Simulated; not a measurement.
# TaSn at 2 levels of theory: results, times and hardware

The system is a crystal of composition TaSn. A run at the r²SCAN level (6 atoms, 6×6×6 k mesh) finished in 8.8 s, on 1 thread of an AMD EPYC 9R45 (Zen 5). Every run below took under a minute.

Cell: 6 atoms, space group P6/mmm, edges of 5.793, 5.793 and 4.831 Å, angles of 90°, 90° and 120°, 23.40 Å³ per atom. Single points with forces and stress, run with an electronic-structure code. Settings: a 6×6×6 k mesh; no spin polarisation. Hardware for each run: 1 thread of an AMD EPYC 9R45 (Zen 5).

| Method | Basis | Gap (eV) | Pressure (GPa) | Wall time | Notes |
| --- | --- | --- | --- | --- | --- |
| PBE | PAW, 420 eV | none | 0.0 | 58 s | also bands on a path, DOS, Bader charges, populations and fields on a grid |
| r²SCAN | PAW, 500 eV | none | −2.1 | 8.8 s |  |

No cost ratio is given, since the runs differ in settings.

The r²SCAN run was launched with `dft run input.yaml --threads 1 --pin off --max-ram 2560MiB --backend cpu --events-out ev --progress --plain --runs-dir out`.

Times are wall-clock times, each measured once on a shared host, where other jobs can slow it. The times of the program are those of a development build of December 2026. The results hold for the settings shown, and need not be converged.
